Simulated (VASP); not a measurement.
# The cost of calculations on Al16H2O

The system is a slab of composition Al16H2O. A run at the r²SCAN level (19 atoms, 2×2×1 k mesh) took 16 min in VASP, with 1 MPI rank on an Intel Xeon.

Cell: 19 atoms, edges of 8.100, 5.728 and 15.296 Å, angles of 90°. Single point with forces and stress, run with VASP 6.6.1. Settings: plane waves to 520 eV with PAW (Al, H, O); a 2×3×1 k mesh; no spin polarisation. PBE-D3(BJ) took 3.6 min with 1 MPI rank on an Intel Xeon (Emerald Rapids). Result: gap 0.03 eV, largest force 0.084 eV/Å.

Another structure of this composition: 19 atoms, edges of 5.728, 5.728 and 21.075 Å, angles of 90°. Single point with forces and stress, computed with VASP 6.6.1. Settings: plane waves to 580 eV with PAW (Al, H, O); a 2×2×1 k mesh; no spin polarisation. r²SCAN took 16 min with 1 MPI rank on an Intel Xeon. Result: no gap, largest force 1.924 eV/Å.

The forces show that the atoms are well away from equilibrium. The time of r²SCAN includes a first step with PBE, which took 5.7 min.

Each step of the r²SCAN run was launched with `mpirun -np 1 vasp_std > vasp.out`.

Each time is the wall time of a single run on a shared host, where other jobs can slow it. Gaps lie between the cell's highest filled and lowest empty level on the k mesh. The 2×2×1 mesh is coarse, and a denser one would cost more. Results belong to these settings; their convergence is not shown here.
